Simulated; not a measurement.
# Timings for B2SiH5: PBE, CCSD(T) and more

B2SiH5 has 8 atoms, and is taken here with a charge of +1 and with spin multiplicity 1. A run at the CCSD(T)/def2-TZVPP level (174 basis functions) needed 13 s, on 2 threads of an Arm Neoverse V2. Every run below took under a minute.

Neighbour distances: B–Si 1.99 Å, Si–H 1.49 Å, B–H 1.19 Å. Single points, run with an electronic-structure code. Settings: def2-TZVPP (174 functions). Hardware for each run: 2 threads of an Arm Neoverse V2.
- PBE-D4: 1.1 s; energy −341.57974 hartree
- r²SCAN-D4: 2.2 s; energy −341.75610 hartree
- B3LYP-D4: 1.6 s; energy −341.87145 hartree
- PBE0-D4: 1.4 s; energy −341.62593 hartree, HOMO–LUMO gap 5.62 eV
- ωB97M-V: 5.5 s; energy −341.76202 hartree
- CCSD(T) (7 frozen orbitals): 13 s; energy −341.23127 hartree, correlation energy −0.34459 hartree

At the same numerical settings on the same kind of machine, r²SCAN-D4 took about 2.0 times as long as PBE-D4, ωB97M-V about 4.8 times and CCSD(T) about 11 times.

The CCSD(T) run was launched with `dft run in.yaml --threads 2 --pin off --events-out ev --progress --plain --max-ram 4352MiB`.

Each time is the wall time of a single run on a host shared with other jobs, which makes it rough. The program was a development build of December 2026, and later builds may differ in speed. Unless noted, its times include a search for a lower state from other starts. The results hold for the settings shown, and need not be converged.
